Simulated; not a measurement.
# Timings for TaH4O4F: r²SCAN and PBE0

TaH4O4F has 10 atoms, and is taken here as neutral and with spin multiplicity 3, which need not be its ground state. A run at the PBE0/def2-SVPD level (182 basis functions) finished in 4.0 min, on 2 threads of an Arm Neoverse N1. Every run below took under five minutes.

Neighbour distances: Ta–F 1.94 Å, Ta–O 1.87 to 1.91 Å, O–H 0.96 Å. Single point, computed with an electronic-structure code. Settings: def2-SVPD (182 functions); unrestricted; core potential. PBE0 took 4.0 min on 2 threads of an Arm Neoverse N1. Result: energy −459.52211 hartree.

Another geometry was used too. Neighbour distances: Ta–F 1.95 Å, Ta–O 1.78 to 1.87 Å, O–H 0.95 to 0.96 Å. Single point, computed with an electronic-structure code. Settings: def2-SVP (122 functions); unrestricted; no search from other starts; core potential. r²SCAN-D4 took 22 s on 2 threads of an Arm Neoverse N1. Result: energy −459.73957 hartree.

The PBE0/def2-SVPD run was launched with `dft run input.yaml --threads 2 --pin off --max-ram 5220MiB --events-out events.jsonl --progress --plain --runs-dir runs`.

Times are wall-clock times, each measured once on a shared host, where other jobs can slow it. The times of the program are those of a development build of December 2026. Unless noted, its times include a search for a lower state from other starts. Results belong to these settings; their convergence is not shown here.
